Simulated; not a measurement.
C6H4BF7O2: results and run times by method

C6H4BF7O2 (SMILES C[B-]1(F)OC(C(F)(F)F)=CC(C(F)(F)F)=[O+]1) has 20 atoms, and is taken here as neutral and with spin multiplicity 1. A run at the CCSD(T)/def2-TZVPP level (552 basis functions) took 1.9 min, on one NVIDIA H100 GPU and 11 threads of an AMD EPYC 7R13 (Zen 3). Every run below took under five minutes.

Neighbour distances include: C–F 1.33 Å, B–F 1.37 Å, C–O 1.26 Å, B–O 1.55 Å. Single points, computed with an electronic-structure code. Hardware for each run: one NVIDIA H100 GPU and 11 threads of an AMD EPYC 7R13 (Zen 3).

Method      Basis                        Energy (hartree)  Correlation energy (hartree)  HOMO–LUMO gap (eV)  Dipole (D)  Wall time  Notes
LDA         def2-TZVPP (552 functions)   −1098.04316       –                             3.01                –           4.8 s
BLYP-D4     def2-TZVPP (552 functions)   −1105.72241       –                             3.13                –           4.6 s
B97M-V      def2-TZVPP (552 functions)   −1105.58762       –                             3.59                –           7.5 s
r²SCAN-D4   def2-TZVPP (552 functions)   −1105.37045       –                             3.45                2.51        7.0 s      also forces
HSE06-D4    def2-TZVPP (552 functions)   −1104.69898       –                             4.38                –           6.0 s
PBE0-D4     def2-TZVPP (552 functions)   −1104.74769       –                             5.16                –           7.0 s
r²SCAN0-D4  def2-TZVPP (552 functions)   −1105.21978       –                             5.38                –           4.0 s
B2PLYP      def2-TZVPP (552 functions)   −1105.16943       –                             –                   –           5.5 s      16 frozen orbitals
MP2         def2-QZVPP (1032 functions)  −1104.16524       −3.50025                      –                   –           17 s       16 frozen orbitals
RPA@PBE     def2-TZVPP (552 functions)   −1105.30095       −4.88508                      –                   –           6.0 s      16 frozen orbitals
CCSD(T)     def2-TZVPP (552 functions)   −1103.99067       −3.37235                      –                   –           1.9 min    16 frozen orbitals

No ratio to LDA/def2-TZVPP is drawn for the higher levels, because of different settings or a GPU on a shared host.

The CCSD(T)/def2-TZVPP run was launched with:
    dft run in.yaml --threads 11 --pin off --events-out ev --progress --plain --max-ram 174080MiB --backend cuda --devices 0, --max-vram 75GiB

Each time is the wall time of a single run on a shared host, where other jobs can slow it. The times of the program are those of a development build of December 2026. Unless noted, its times include a search for a lower state from other starts. Results belong to these settings; their convergence is not shown here.
